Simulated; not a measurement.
# How long does PBE0 take for FeBr3?

FeBr3 has 4 atoms, and is taken here with a charge of +1 and with spin multiplicity 7, which need not be its ground state. A run at the PBE0-D4/def2-TZVP level (189 basis functions) needed 20 s, on 4 threads of an Arm Neoverse N1.

Neighbour distances: Fe–Br 2.28 Å. Single points, computed with an electronic-structure code. Settings: def2-TZVP (189 functions); unrestricted; no search from other starts. Each run used 4 threads of an Arm Neoverse N1.

| Method | Energy (hartree) | Wall time | Notes |
| --- | --- | --- | --- |
| PBE-D4 | −8984.59923 | 8.0 s | started from an earlier run |
| r²SCAN-D4 | −8985.92364 | 22 s | started from an earlier run |
| PBE0-D4 | −8984.84674 | 20 s |  |

No ratio to PBE-D4 is drawn for r²SCAN-D4 or PBE0-D4, because of different settings or a start from an earlier run.

The PBE0-D4 run was launched with `dft run in.yaml --threads 4 --pin off --events-out ev --progress --plain --max-ram 4787MiB`.

Times are wall-clock times, each measured once on a shared host, where other jobs can slow it. The program was a development build of December 2026, and later builds may differ in speed. Results belong to these settings; their convergence is not shown here.
